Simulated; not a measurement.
Timings for OsNO3: PBE, CCSD(T) and more

OsNO3 has 5 atoms, and is taken here with a charge of −1 and with spin multiplicity 1. A run at the CCSD(T)/def2-TZVPD level (200 basis functions) needed 36 s, on 2 threads of an Intel Xeon 6975P-C (Granite Rapids), building on an earlier run. Every run below took under a minute.

Neighbour distances: Os–O 1.74 Å, Os–N 1.67 Å. Single points, run with an electronic-structure code. Settings: def2-TZVPD (200 functions); no search from other starts; core potential; started from an earlier run. Hardware for each run: 2 threads of an Intel Xeon 6975P-C (Granite Rapids).

Method     Energy (hartree)  Correlation energy (hartree)  HOMO–LUMO gap (eV)  Wall time  Notes
BLYP-D4    −371.37435        –                             3.50                1.9 s
PBE-D4     −371.17272        –                             3.54                1.6 s
r²SCAN-D4  −371.29609        –                             3.84                2.7 s
HSE06-D4   −371.02209        –                             4.83                2.5 s
PBE0-D4    −371.03329        –                             5.61                2.2 s
ωB97M-V    −371.15052        –                             9.07                6.0 s
B2PLYP     −371.05462        –                             –                   4.4 s      4 frozen orbitals
RPA@PBE    −370.95571        −2.11285                      –                   4.8 s      4 frozen orbitals
CCSD(T)    −370.47911        −1.54628                      –                   36 s       4 frozen orbitals

No ratio to PBE-D4 is drawn for the higher levels, because of a start from an earlier run.

The CCSD(T) run was launched with:
    dft run in.yaml --threads 2 --pin off --events-out ev --progress --plain --max-ram 4352MiB

Times are wall-clock times, each measured once on a host shared with other jobs, which makes it rough. The program was a development build of December 2026, and later builds may differ in speed. The results hold for the settings shown, and need not be converged.
